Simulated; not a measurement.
# What PBE and G₀W₀@PBE cost for BaSrS2

The system is a crystal of composition BaSrS2. A run at the G₀W₀@PBE level (4 atoms, 4×4×2 k mesh) took 21 min, on 2 threads of an Arm Neoverse V2.

Cell: 4 atoms, space group P4/mmm, edges of 4.422, 4.422 and 6.251 Å, angles of 90°, 30.56 Å³ per atom. Single points, computed with an electronic-structure code. Settings: no spin polarisation.

| Method | Basis | k mesh | Gap (eV) | Pressure (GPa) | Wall time | Hardware | Notes |
| --- | --- | --- | --- | --- | --- | --- | --- |
| PBE | PAW, 420 eV | 6×6×4 | 2.31 | 0.2 | 5.5 s | 2 threads, Arm Neoverse N1 | also forces, stress and bands on a path |
| r²SCAN | PAW, 500 eV | 6×6×4 | 2.68 | 0.0 | 15 s | 2 threads, Arm Neoverse N1 | also forces, stress and bands on a path |
| HSE06 | PAW, 420 eV | 4×4×2 | 3.24 | −0.1 | 32 s | 4 threads, Intel Xeon Platinum 8259CL (Cascade Lake) | also forces, stress and bands on a path |
| G₀W₀@HSE06 | PAW, 420 eV | 4×4×2 | 4.05 | – | 10 min | 2 threads, Arm Neoverse V2 | 459 empty bands; screening to 140 eV; contour deformation |
| G₀W₀@LDA | PAW, 420 eV | 4×4×2 | 3.52 | – | 3.3 min | 2 threads, Arm Neoverse V2 | 459 empty bands; screening to 140 eV; contour deformation |
| G₀W₀@PBE | PAW, 420 eV | 4×4×2 | 3.65 | – | 21 min | 2 threads, Arm Neoverse V2 | 844 empty bands; screening to 210 eV; contour deformation |

No ratio to PBE is drawn for the higher levels, since the runs differ in hardware or settings. The 4.05 eV of G₀W₀@HSE06 is a quasiparticle gap; its starting point has 3.24 eV.

The G₀W₀@PBE run was launched with `dft run input.yaml --threads 2 --pin off --max-ram 3686MiB --backend cpu --events-out ev --progress --plain --runs-dir out`.

Each time is the wall time of a single run on a shared host, where other jobs can slow it. The program was a development build of December 2026, and later builds may differ in speed. Gaps are read on the k mesh, which can miss the band edges. Results belong to these settings; their convergence is not shown here.
